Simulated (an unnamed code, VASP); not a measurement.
# Timings for Ca3MgF8: PBE, HSE06 and more

The system is a crystal of composition Ca3MgF8. A run at the HSE06 level (12 atoms, 2×2×4 k mesh) needed 36 s in the unnamed code, on one NVIDIA H100 GPU and 2 threads of an AMD EPYC 7R13 (Zen 3).

Cell: 12 atoms, space group Cmmm, edges of 6.502, 6.502 and 3.786 Å, angles of 90°, 90° and 110°, 12.54 Å³ per atom. Single points with forces, stress and bands on a path, run with the unnamed code. Settings: no spin polarisation. Each one ran with one NVIDIA H100 GPU and 2 threads of an AMD EPYC 7R13 (Zen 3).
- PBE (plane waves to 420 eV with PAW; 4×4×6 mesh): 22 s; gap 6.76 eV, pressure 3.7 GPa, largest force 0.019 eV/Å
- r²SCAN (plane waves to 500 eV with PAW; 4×4×6 mesh): 12 s; gap 7.47 eV, pressure 0.0 GPa, largest force 0.001 eV/Å
- HSE06 (plane waves to 420 eV with PAW; 2×2×4 mesh): 36 s; gap 8.88 eV, pressure 1.3 GPa, largest force 0.012 eV/Å
- PBE0 (plane waves to 420 eV with PAW; 2×2×4 mesh): 29 s; gap 9.65 eV, pressure 1.1 GPa, largest force 0.009 eV/Å

No ratio to PBE is drawn for r²SCAN, HSE06 or PBE0, since the runs differ in settings.

Starting cell: 12 atoms, space group Cmmm, edges of 6.589, 6.589 and 3.840 Å, angles of 90°, 90° and 110°, 13.06 Å³ per atom. Relaxations of cell and atoms, computed with VASP 6.6.1. Settings: a 4×4×6 k mesh; no spin polarisation.
- PBEsol (plane waves to 600 eV with PAW (Ca_sv, F, Mg)): relaxed volume 12.46 Å³/atom, gap 6.60 eV
- r²SCAN (plane waves to 660 eV with PAW (Ca_sv, F, Mg)): relaxed volume 12.55 Å³/atom, gap 7.41 eV

Each step of the r²SCAN (VASP) run was launched with `mpirun -np 1 vasp_std > vasp.out`.

Each time is the wall time of a single run on a shared host, where other jobs can slow it. Other jobs may have used the GPU too. The times of the unnamed code are those of a development build of December 2026. Gaps are read on the k mesh, which can miss the band edges. Results belong to these settings; their convergence is not shown here.
